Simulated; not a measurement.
# CH5OS at 6 levels of theory: results, times and hardware

CH5OS has 8 atoms, and is taken here with a charge of +1 and with spin multiplicity 1. A run at the CCSD(T)/def2-TZVPP level (174 basis functions) took 35 s, on 2 threads of an Intel Xeon Platinum 8259CL (Cascade Lake).

Neighbour distances include: C–S 1.68 Å, C–O 1.48 Å, S–H 1.35 to 1.37 Å, O–H 0.97 Å. Single points, run with an electronic-structure code. Settings: def2-TZVPP (174 functions). Hardware for each run: 2 threads of an Intel Xeon Platinum 8259CL (Cascade Lake).

| Method | Energy (hartree) | Correlation energy (hartree) | HOMO–LUMO gap (eV) | Wall time | Notes |
| --- | --- | --- | --- | --- | --- |
| PBE-D4 | −513.88740 | – | – | 2.7 s |  |
| r²SCAN-D4 | −514.09775 | – | – | 4.4 s |  |
| B3LYP-D4 | −514.21484 | – | – | 4.2 s |  |
| PBE0-D4 | −513.92332 | – | 5.96 | 3.4 s |  |
| ωB97M-V | −514.11263 | – | – | 9.0 s |  |
| CCSD(T) | −513.49540 | −0.65204 | – | 35 s | 7 frozen orbitals |

With matching settings and hardware, r²SCAN-D4 took about 1.6 times as long as PBE-D4, ωB97M-V about 3.3 times and CCSD(T) about 13 times.

The CCSD(T) run was launched with `dft run in.yaml --threads 2 --pin off --events-out ev --progress --plain --max-ram 4352MiB`.

Each time is the wall time of a single run on a host shared with other jobs, which makes it rough. The program was a development build of December 2026, and later builds may differ in speed. Unless noted, its times include a search for a lower state from other starts. Results belong to these settings; their convergence is not shown here.
